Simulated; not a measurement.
# What PBEsol and r²SCAN cost for Ba8Zr7SbO24

The system is a supercell of composition Ba8Zr7SbO24. A run at the r²SCAN level (40 atoms, 1×1×1 shifted k mesh) finished in 22 s, on 8 threads of an Intel Xeon 6975P-C (Granite Rapids). Every run below took under a minute.

Starting cell: 40 atoms, edges of 8.362 Å, angles of 90°, 14.62 Å³ per atom. Relaxation of the atoms, computed with an electronic-structure code. Further output: populations. Settings: plane waves to 420 eV with PAW; a 1×1×1 shifted k mesh; spin-polarised; symmetry off. PBEsol took 29 s on 8 threads of an Intel Xeon 6975P-C (Granite Rapids). Result: gap 0.35 eV, net moment 1.00 μB.

Cell: 40 atoms, edges of 8.362 Å, angles of 90°, 14.62 Å³ per atom. Its atoms' positions may differ from those above. Single point with forces, populations and analysis of states, computed with an electronic-structure code. Settings: plane waves to 500 eV with PAW; a 1×1×1 shifted k mesh; spin-polarised; symmetry off. r²SCAN took 22 s on 8 threads of an Intel Xeon 6975P-C (Granite Rapids). Result: gap 0.66 eV, largest force 0.193 eV/Å, net moment 1.00 μB.

The r²SCAN run was launched with `dft run in.yaml --threads 8 --pin off --max-ram 13300MiB --runs-dir r --events-out ev --progress --plain`.

Each time is the wall time of a single run on a host shared with other jobs, which makes it rough. The program was a development build of December 2026, and later builds may differ in speed. With spin, its times can include a search for a lower state. Gaps lie between the cell's highest filled and lowest empty level on the k mesh. The 1×1×1 mesh is coarse, and a denser one would cost more. The results hold for the settings shown, and need not be converged.
